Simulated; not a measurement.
# C2H6AlClS: results and run times by method

C2H6AlClS has 11 atoms, and is taken here as neutral and with spin multiplicity 1. A run at the CCSD(T)/def2-SVP level (112 basis functions) finished in 6.6 s, on 2 threads of an Intel Xeon 6975P-C (Granite Rapids). Every run below took under ten seconds.

Neighbour distances include: Al–Cl 2.59 Å, Al–S 2.20 Å, C–Cl 1.88 Å, Al–C 1.94 to 1.97 Å. Single points, computed with an electronic-structure code. Hardware for each run: 2 threads of an Intel Xeon 6975P-C (Granite Rapids).
- MP2 (def2-TZVPP, 272 functions; 17 frozen orbitals): 5.4 s; energy −1179.09622 hartree, correlation energy −0.79637 hartree
- CCSD(T) (def2-SVP, 112 functions; 17 frozen orbitals): 6.6 s; energy −1178.52488 hartree, correlation energy −0.69422 hartree

No ratio is drawn from the two times, since the runs differ in settings.

Another geometry was used too. Neighbour distances include: Al–Cl 2.30 Å, Al–S 2.20 Å, C–Cl 1.84 Å, Al–C 1.98 to 2.02 Å. Single point, run with an electronic-structure code. Settings: def2-SVP (112 functions); no search from other starts. r²SCAN-D4 took 1.2 s on 2 threads of an Intel Xeon 6975P-C (Granite Rapids). Result: energy −1180.16132 hartree, HOMO–LUMO gap 5.31 eV.

The CCSD(T)/def2-SVP run was launched with `dft run input.yaml --threads 2 --pin off --max-ram 5220MiB --events-out events.jsonl --progress --plain --runs-dir runs`.

Each time is the wall time of a single run on a shared host, where other jobs can slow it. The times of the program are those of a development build of December 2026. Unless noted, its times include a search for a lower state from other starts. The results hold for the settings shown, and need not be converged.
